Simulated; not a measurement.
GaNH2 at 10 levels of theory: results, times and hardware

GaNH2 has 4 atoms, and is taken here with a charge of +1 and with spin multiplicity 2. A run at the CCSD(T)/def2-QZVPP level (206 basis functions) finished in 18 min, on 1 thread of an Arm Neoverse V2.

Neighbour distances: Ga–N 1.92 Å, Ga–H 1.56 Å. Single points, computed with an electronic-structure code.

Method   Basis                       Energy (hartree)  Correlation energy (hartree)  Wall time  Hardware                                            Notes
LDA      cc-pVTZ (101 functions)     −1976.81917       –                             20 s       1 × NVIDIA H100 + 2 threads, AMD EPYC 7R13 (Zen 3)  unrestricted
PBE      cc-pVTZ (101 functions)     −1979.97424       –                             22 s       1 × NVIDIA H100 + 2 threads, AMD EPYC 7R13 (Zen 3)  unrestricted
r²SCAN   cc-pVTZ (101 functions)     −1980.29436       –                             12 s       1 × NVIDIA H100 + 2 threads, AMD EPYC 7R13 (Zen 3)  unrestricted
HF       cc-pVTZ (101 functions)     −1978.47275       –                             16 s       1 thread, AMD EPYC 7R13 (Zen 3)                     unrestricted
B3LYP    cc-pVTZ (101 functions)     −1980.38474       –                             26 s       1 × NVIDIA H100 + 2 threads, AMD EPYC 7R13 (Zen 3)  unrestricted
PBE0     cc-pVTZ (101 functions)     −1980.01091       –                             10 s       1 × NVIDIA H100 + 2 threads, AMD EPYC 7R13 (Zen 3)  unrestricted
ωB97M-V  cc-pVTZ (101 functions)     −1980.19127       –                             40 s       1 × NVIDIA H100 + 2 threads, AMD EPYC 7R13 (Zen 3)  unrestricted
B2PLYP   cc-pVTZ (101 functions)     −1979.86744       –                             21 s       1 × NVIDIA H100 + 2 threads, AMD EPYC 7R13 (Zen 3)  15 frozen orbitals; unrestricted
RPA@PBE  cc-pVTZ (101 functions)     −1978.82139       −0.42622                      18 s       1 × NVIDIA H100 + 2 threads, AMD EPYC 7R13 (Zen 3)  15 frozen orbitals; unrestricted
CCSD(T)  cc-pVTZ (101 functions)     −1978.67822       −0.24867                      60 s       1 × NVIDIA H100 + 2 threads, AMD EPYC 7R13 (Zen 3)  15 frozen orbitals; restricted open-shell
CCSD(T)  def2-QZVPP (206 functions)  −1978.69687       −0.25971                      18 min     1 thread, Arm Neoverse V2                           15 frozen orbitals; restricted open-shell

No ratio to PBE/cc-pVTZ is drawn for the higher levels, because of different hardware or settings or searches for a lower state. ⟨S²⟩ of the unrestricted determinant reaches 1.69, against 0.75 for a pure spin state. The T1 diagnostic reaches 0.091, so coupled cluster is less dependable here than usual.

The CCSD(T)/def2-QZVPP run was launched with:
    dft run in.yaml --threads 1 --pin off --events-out ev --progress --plain --max-ram 2393MiB

Times are wall-clock times, each measured once on a host shared with other jobs, which makes it rough. Other jobs may have used the GPU too. The times of the program are those of a development build of December 2026. Unless noted, its times include a search for a lower state from other starts. The results hold for the settings shown, and need not be converged.
